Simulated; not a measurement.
# How long does r²SCAN take for Pb2GeSe3?

The system is a crystal of composition Pb2GeSe3. A run at the r²SCAN level (6 atoms, 8×8×8 k mesh) needed 34 s, on 2 threads of an Arm Neoverse V2. Every run below took under a minute.

Cell: 6 atoms, space group I4/mmm, edges of 9.515 Å, angles of 154.1°, 154.1° and 36.9°, 27.30 Å³ per atom. Single points with forces, stress and bands on a path, run with an electronic-structure code. Settings: an 8×8×8 k mesh; no spin polarisation. Each run used 2 threads of an Arm Neoverse V2.

| Method | Basis | Gap (eV) | Pressure (GPa) | Largest force (eV/Å) | Wall time |
| --- | --- | --- | --- | --- | --- |
| PBE | PAW, 420 eV | 0.39 | 1.0 | 0.056 | 17 s |
| r²SCAN | PAW, 500 eV | 0.63 | 0.0 | 0.003 | 34 s |

No ratio is drawn from the two times, since the runs differ in settings.

The r²SCAN run was launched with `dft run input.yaml --threads 2 --pin off --max-ram 3686MiB --backend cpu --events-out ev --progress --plain --runs-dir out`.

Times are wall-clock times, each measured once on a host shared with other jobs, which makes it rough. The program was a development build of December 2026, and later builds may differ in speed. Gaps are read on the k mesh, which can miss the band edges. Results belong to these settings; their convergence is not shown here.
